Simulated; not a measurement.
# How long does CCSD(T) take for BSiH4O?

BSiH4O (SMILES [O-]B[SiH3]) has 7 atoms, and is taken here with a charge of −1 and with spin multiplicity 1. A run at the CCSD(T)/def2-TZVPPD level (193 basis functions) needed 23 s, on 2 threads of an Intel Xeon Platinum 8375C (Ice Lake). Every run below took under a minute.

Neighbour distances: B–Si 2.11 Å, B–O 1.27 Å, Si–H 1.51 to 1.52 Å, B–H 1.25 Å. Single points, computed with an electronic-structure code. Settings: def2-TZVPPD (193 functions). Each one ran with 2 threads of an Intel Xeon Platinum 8375C (Ice Lake).

| Method | Energy (hartree) | Correlation energy (hartree) | HOMO–LUMO gap (eV) | Wall time | Notes |
| --- | --- | --- | --- | --- | --- |
| PBE-D4 | −391.81247 | – | – | 1.6 s |  |
| r²SCAN-D4 | −391.99942 | – | – | 2.4 s |  |
| B3LYP-D4 | −392.12587 | – | – | 2.2 s |  |
| PBE0-D4 | −391.84135 | – | 4.42 | 2.1 s |  |
| ωB97M-V | −392.01503 | – | – | 6.0 s |  |
| CCSD(T) | −391.43509 | −0.54496 | – | 23 s | 7 frozen orbitals |

With matching settings and hardware, r²SCAN-D4 took about 1.4 times as long as PBE-D4, ωB97M-V about 3.6 times and CCSD(T) about 14 times.

The CCSD(T) run was launched with `dft run in.yaml --threads 2 --pin off --events-out ev --progress --plain --max-ram 4352MiB`.

Times are wall-clock times, each measured once on a shared host, where other jobs can slow it. The times of the program are those of a development build of December 2026. Unless noted, its times include a search for a lower state from other starts. The results hold for the settings shown, and need not be converged.
